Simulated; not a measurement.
# How long does HSE06 take for Cd47Se48?

The system is a supercell of composition Cd47Se48 with a charge of −1 per cell. A run at the HSE06 level (95 atoms, 1×1×1 shifted k mesh) needed 6.3 min, on one NVIDIA GB200 GPU and 8 threads of an Arm Neoverse V2. Every run below took under ten minutes.

Cell: 95 atoms, edges of 12.907, 14.903 and 14.042 Å, angles of 90°, 28.43 Å³ per atom. Single point with forces, populations and analysis of states, computed with an electronic-structure code. Settings: plane waves to 420 eV with PAW; a 1×1×1 shifted k mesh; spin-polarised; symmetry off. HSE06 took 6.3 min on one NVIDIA GB200 GPU and 8 threads of an Arm Neoverse V2. Result: largest force 0.204 eV/Å.

At one k point in this cell, the results of HSE06 may be off.

Starting cell: 95 atoms, edges of 12.907, 14.903 and 14.042 Å, angles of 90°, 28.43 Å³ per atom. Its atoms' positions may differ from those above. Relaxation of the atoms, run with an electronic-structure code. Further output: populations. Settings: plane waves to 420 eV with PAW; a 1×1×1 shifted k mesh; spin-polarised; symmetry off. PBEsol took 15 s on one NVIDIA GB200 GPU and 8 threads of an Arm Neoverse V2. Result: gap 0.06 eV, net moment 0.93 μB.

The HSE06 run was launched with `dft run in.yaml --threads 8 --pin off --max-ram 118750MiB --runs-dir r --events-out ev --progress --plain --backend cuda --devices 0, --max-vram 170GiB`.

Each time is the wall time of a single run on a shared host, where other jobs can slow it. Other jobs may have used the GPU too. The times of the program are those of a development build of December 2026. With spin, its times can include a search for a lower state. Gaps lie between the cell's highest filled and lowest empty level on the k mesh. Results belong to these settings; their convergence is not shown here.
